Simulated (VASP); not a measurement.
# CuIn15P15: results and run times by method

The system is a supercell of composition CuIn15P15 with a charge of +1 per cell. A run at the HSE06 level (31 atoms, 1×1×1 shifted k mesh) took 22 min in VASP, with 1 MPI rank on an AMD EPYC (Zen 5).

Cell: 31 atoms, edges of 10.233 Å, angles of 109.5°, 26.61 Å³ per atom. Single points with forces and stress, run with VASP 6.6.1. Settings: a 1×1×1 shifted k mesh; no spin polarisation; symmetry off.
- PBE (plane waves to 400 eV with PAW (Cu, In_d, P)): 6.4 min with 1 MPI rank on an Intel Xeon (Emerald Rapids); largest force 0.035 eV/Å
- r²SCAN (plane waves to 440 eV with PAW (Cu, In_d, P)): 11 min with 1 MPI rank on an Intel Xeon (Emerald Rapids); largest force 0.128 eV/Å
- HSE06 (plane waves to 400 eV with PAW (Cu, In_d, P); PRECFOCK = Fast): 22 min with 1 MPI rank on an AMD EPYC (Zen 5); largest force 0.230 eV/Å

No ratio to PBE is drawn for r²SCAN or HSE06, since the runs differ in hardware or settings. The times of r²SCAN and HSE06 include a first step with PBE, which took 4.4 min and 6.5 min.

Each step of the HSE06 run was launched with `mpirun -np 1 vasp_std > vasp.out`.

Each time is the wall time of a single run on a host shared with other jobs, which makes it rough. The 1×1×1 mesh is coarse, and a denser one would cost more. Results belong to these settings; their convergence is not shown here.
